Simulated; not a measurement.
# Timings for C4H4ClNO: r²SCAN, CCSD(T) and more

C4H4ClNO (SMILES Oc1c[nH]cc1Cl) has 11 atoms, and is taken here as neutral and with spin multiplicity 1. A run at the CCSD(T)/def2-SVP level (122 basis functions) finished in 33 s, on 2 threads of an Intel Xeon at 2.5 GHz (Skylake/Cascade Lake). Every run below took under a minute.

Neighbour distances include: C–Cl 1.74 Å, C–O 1.35 Å, C–N 1.37 to 1.38 Å, C–C 1.38 to 1.43 Å. Single points, run with an electronic-structure code. Hardware for each run: 2 threads of an Intel Xeon at 2.5 GHz (Skylake/Cascade Lake).
- MP2 (def2-TZVPP, 284 functions; 11 frozen orbitals): 22 s; energy −743.96468 hartree, correlation energy −1.26356 hartree
- CCSD(T) (def2-SVP, 122 functions; 11 frozen orbitals): 33 s; energy −743.29829 hartree, correlation energy −1.07972 hartree

No ratio is drawn from the two times, since the runs differ in settings.

Another geometry was used too. Neighbour distances include: C–Cl 1.72 Å, C–O 1.36 Å, C–N 1.35 to 1.36 Å, C–C 1.37 to 1.42 Å. Single point, run with an electronic-structure code. Settings: def2-SVP (122 functions); no search from other starts. r²SCAN-D4 took 4.5 s on 2 threads of an Intel Xeon at 2.5 GHz (Skylake/Cascade Lake). Result: energy −744.45045 hartree, HOMO–LUMO gap 5.17 eV.

The CCSD(T)/def2-SVP run was launched with `dft run input.yaml --threads 2 --pin off --max-ram 5220MiB --events-out events.jsonl --progress --plain --runs-dir runs`.

Times are wall-clock times, each measured once on a shared host, where other jobs can slow it. The times of the program are those of a development build of December 2026. Unless noted, its times include a search for a lower state from other starts. The results hold for the settings shown, and need not be converged.
